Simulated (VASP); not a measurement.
HfHgS at 2 levels of theory: results, times and hardware

The system is a crystal of composition HfHgS. A run at the HSE06 level (6 atoms, 3×3×1 k mesh) needed 4.7 min in VASP, with 1 MPI rank on an Intel Xeon Platinum 8375C (Ice Lake).

Cell: 6 atoms, space group P4/nmm, edges of 3.701, 3.701 and 8.483 Å, angles of 90°, 19.37 Å³ per atom. Single points with forces and stress, computed with VASP 6.6.1. Settings: no spin polarisation.

Method  Basis                       k mesh  Gap (eV)  Pressure (GPa)  Largest force (eV/Å)  Wall time  Hardware
PBE     PAW (Hf_pv, Hg, S), 500 eV  5×5×2   none      8.6             4.302                 44 s       1 MPI rank, Intel Xeon
HSE06   PAW (Hf_pv, Hg, S), 400 eV  3×3×1   none      6.1             4.320                 4.7 min    1 MPI rank, Intel Xeon Platinum 8375C (Ice Lake)

No cost ratio is given, since the runs differ in hardware and settings. The forces show that the atoms are well away from equilibrium. The time of HSE06 includes a first step with PBE, which took 9.9 s.

Each step of the HSE06 run was launched with:
    mpirun -np 1 vasp_std > vasp.out

Each time is the wall time of a single run on a shared host, where other jobs can slow it. The 3×3×1 mesh is coarse, and a denser one would cost more. Results belong to these settings; their convergence is not shown here.
